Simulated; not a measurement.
# CH4BInSi at 2 levels of theory: results, times and hardware

CH4BInSi has 8 atoms, and is taken here as neutral and with spin multiplicity 1. A run at the r²SCAN-D4/def2-SVP level (92 basis functions) took 7.8 s, on 1 thread of an AMD EPYC (Zen 3). Every run below took under ten seconds.

Neighbour distances include: In–C 2.33 Å, Si–C 1.76 Å, B–C 1.49 Å, Si–H 1.48 Å. Single points, computed with an electronic-structure code. Each run used 1 thread of an AMD EPYC (Zen 3).

| Method | Basis | Energy (hartree) | Wall time | Notes |
| --- | --- | --- | --- | --- |
| r²SCAN-D4 | def2-SVP (92 functions) | −544.78112 | 7.8 s | no search from other starts; core potential |
| HF | STO-3G (50 functions) | −6032.41137 | 2.7 s |  |

No ratio is drawn from the two times, since the runs differ in settings.

The r²SCAN-D4/def2-SVP run was launched with `dft run input.yaml --threads 1 --pin off --max-ram 2610MiB --events-out events.jsonl --progress --plain --runs-dir runs`.

Times are wall-clock times, each measured once on a host shared with other jobs, which makes it rough. The program was a development build of December 2026, and later builds may differ in speed. Unless noted, its times include a search for a lower state from other starts. Results belong to these settings; their convergence is not shown here.
